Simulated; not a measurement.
# How long does r²SCAN take for CsBr?

The system is a periodic cell of composition CsBr. A relaxation of cell and atoms at the r²SCAN+rVV10 level (4 atoms, 6×6×4 k mesh) took 88 s, on 2 threads of an Arm Neoverse V2. Every run below took under five minutes.

Starting cell: 4 atoms, edges of 6.094, 6.094 and 7.140 Å, angles of 90°, 90° and 119.7°, 57.58 Å³ per atom. Relaxation of cell and atoms, run with an electronic-structure code. Settings: plane waves to 500 eV with PAW; a 6×6×4 k mesh; no spin polarisation. r²SCAN+rVV10 took 88 s on 2 threads of an Arm Neoverse V2. Result: relaxed volume 58.75 Å³/atom, gap 4.51 eV.

Starting cell: 4 atoms, space group Cmc2_1, edges of 4.845, 4.845 and 7.913 Å, angles of 90°, 90° and 119.4°, 40.47 Å³ per atom. Relaxation of cell and atoms, computed with an electronic-structure code. Settings: plane waves to 420 eV with PAW; a 6×6×4 k mesh; no spin polarisation. PBEsol took 63 s on 2 threads of an Arm Neoverse V2. Result: relaxed volume 57.58 Å³/atom, gap 4.18 eV.

The r²SCAN+rVV10 run was launched with `dft run input.yaml --threads 2 --pin off --max-ram 2211MiB --backend cpu --events-out ev --progress --plain --runs-dir out`.

Times are wall-clock times, each measured once on a host shared with other jobs, which makes it rough. The program was a development build of December 2026, and later builds may differ in speed. Gaps are read on the k mesh, which can miss the band edges. The results hold for the settings shown, and need not be converged.
